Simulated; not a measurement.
Cu2Se3: results and run times by method

Cu2Se3 has 5 atoms, and is taken here as neutral and with spin multiplicity 5, which need not be its ground state. A run at the MP2/def2-TZVP level (234 basis functions) took 50 s, on 4 threads of an Arm Neoverse V2, building on an earlier run. Every run below took under a minute.

Neighbour distances: Cu–Se 2.35 to 2.47 Å, Cu–Cu 2.47 Å. Single points, run with an electronic-structure code. Settings: unrestricted; no search from other starts. Hardware for each run: 4 threads of an Arm Neoverse V2.

Method     Basis                      Energy (hartree)  Correlation energy (hartree)  Wall time  Notes
BLYP-D4    def2-TZVP (234 functions)  −10486.13277      –                             11 s       started from an earlier run
PBE-D4     def2-TZVP (234 functions)  −10484.26085      –                             10 s       started from an earlier run
r²SCAN-D4  def2-TZVP (234 functions)  −10485.75373      –                             25 s       started from an earlier run
HF         STO-3G (90 functions)      −10361.82240      –                             18 s
BHLYP-D4   def2-TZVP (234 functions)  −10485.60326      –                             46 s       started from an earlier run
PBE0-D4    def2-TZVP (234 functions)  −10484.44959      –                             32 s       started from an earlier run
MP2        def2-TZVP (234 functions)  −10479.07242      −1.63097                      50 s       45 frozen orbitals; started from an earlier run

No ratio to PBE-D4/def2-TZVP is drawn for the higher levels, because of a start from an earlier run. ⟨S²⟩ of the unrestricted determinant reaches 8.01, against 6.00 for a pure spin state.

The MP2/def2-TZVP run was launched with:
    dft run in.yaml --threads 4 --pin off --events-out ev --progress --plain --max-ram 4787MiB

Times are wall-clock times, each measured once on a host shared with other jobs, which makes it rough. The times of the program are those of a development build of December 2026. The results hold for the settings shown, and need not be converged.
